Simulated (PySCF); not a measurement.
# C6H15AlO at 2 levels of theory: results, times and hardware

C6H15AlO (SMILES C[O+]([AlH3-])CC1CCC1) has 23 atoms, and is taken here as neutral and with spin multiplicity 1. An NMR calculation at the PBE0/pcSseg-1 level (218 basis functions) took 84 s in PySCF, on 1 thread of an Arm Neoverse N1.

Neighbour distances include: Al–O 1.99 Å, C–O 1.42 to 1.43 Å, C–C 1.51 to 1.55 Å, Al–H 1.60 to 1.61 Å. NMR calculations, computed with PySCF 2.14.0 (with in-house routines). Settings: pcSseg-1 (218 functions); density fitting. Each run used 1 thread of an Arm Neoverse N1.

| Method | Mean C shielding (ppm) | Mean H shielding (ppm) | HOMO–LUMO gap (eV) | Wall time | Notes |
| --- | --- | --- | --- | --- | --- |
| CAM-B3LYP | 139.7 | 28.39 | 10.09 | 96 s |  |
| PBE0 | 141.6 | 28.29 | 7.74 | 84 s | also field gradients |

No cost ratio is given, since the runs differ in settings.

Times are wall-clock times, each measured once on a shared host, where other jobs can slow it. Results belong to these settings; their convergence is not shown here.
